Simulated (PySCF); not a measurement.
# C6H6NO2: results and run times by method

C6H6NO2 (SMILES CC(=O)C=C([O-])CC#N) has 15 atoms, and is taken here with a charge of −1 and with spin multiplicity 1. A TDDFT calculation at the B3LYP/def2-SVPD level (234 basis functions) needed 96 s in PySCF, on 1 thread of an Intel Xeon at 2.5 GHz.

Neighbour distances: C–O 1.23 to 1.25 Å, C–N 1.16 Å, C–C 1.42 to 1.55 Å, C–H 1.09 to 1.11 Å. TDDFT calculation with polarisability, run with PySCF 2.14.0 (with in-house routines). Settings: def2-SVPD (234 functions); density fitting; continuum solvent, methanol. B3LYP (6 singlets) took 96 s on 1 thread of an Intel Xeon at 2.5 GHz. Result: lowest singlet excitation 4.43 eV, HOMO–LUMO gap 5.09 eV.

The geometry is the same as above. NMR calculation, computed with PySCF 2.14.0 (with in-house routines). Settings: pcSseg-1 (183 functions); density fitting; continuum solvent, methanol. PBE0 took 66 s on 1 thread of an Intel Xeon at 2.5 GHz. Result: mean C shielding 74.7 ppm, mean H shielding 28.00 ppm, HOMO–LUMO gap 5.61 eV.

Times are wall-clock times, each measured once on a shared host, where other jobs can slow it. Results belong to these settings; their convergence is not shown here.
